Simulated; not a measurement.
# C8H10AuF3O2 at 6 levels of theory: results, times and hardware

C8H10AuF3O2 has 24 atoms, and is taken here as neutral and with spin multiplicity 1. A run at the MP2/def2-SVP level (264 basis functions) took 16 s, on 6 threads of an Intel Xeon at 2.5 GHz, building on an earlier run. Every run below took under a minute.

Neighbour distances include: Au–O 2.19 Å, Au–C 2.09 to 2.11 Å, C–F 1.34 to 1.36 Å, C–O 1.27 to 1.28 Å. Single points, run with an electronic-structure code. Settings: no search from other starts; core potential; started from an earlier run. Hardware for each run: 6 threads of an Intel Xeon at 2.5 GHz.

| Method | Basis | Energy (hartree) | Correlation energy (hartree) | HOMO–LUMO gap (eV) | Dipole (D) | Wall time | Notes |
| --- | --- | --- | --- | --- | --- | --- | --- |
| PBE-D4 | def2-TZVP (503 functions) | −896.15727 | – | 3.30 | – | 17 s |  |
| r²SCAN-D4 | def2-TZVP (503 functions) | −896.62570 | – | 3.63 | 4.22 | 33 s | also forces |
| BHLYP-D4 | def2-TZVP (503 functions) | −896.41349 | – | 7.28 | – | 41 s |  |
| PBE0-D4 | def2-TZVP (503 functions) | −896.11987 | – | 5.25 | – | 37 s |  |
| r²SCANh-D4 | def2-TZVP (503 functions) | −896.55464 | – | 4.36 | – | 48 s |  |
| MP2 | def2-SVP (264 functions) | −893.38621 | −2.39256 | – | – | 16 s | 13 frozen orbitals |

No ratio to PBE-D4/def2-TZVP is drawn for the higher levels, because of different settings or a start from an earlier run.

The MP2/def2-SVP run was launched with `dft run in.yaml --threads 6 --pin off --events-out ev --progress --plain --max-ram 7833MiB`.

Times are wall-clock times, each measured once on a host shared with other jobs, which makes it rough. The program was a development build of December 2026, and later builds may differ in speed. Results belong to these settings; their convergence is not shown here.
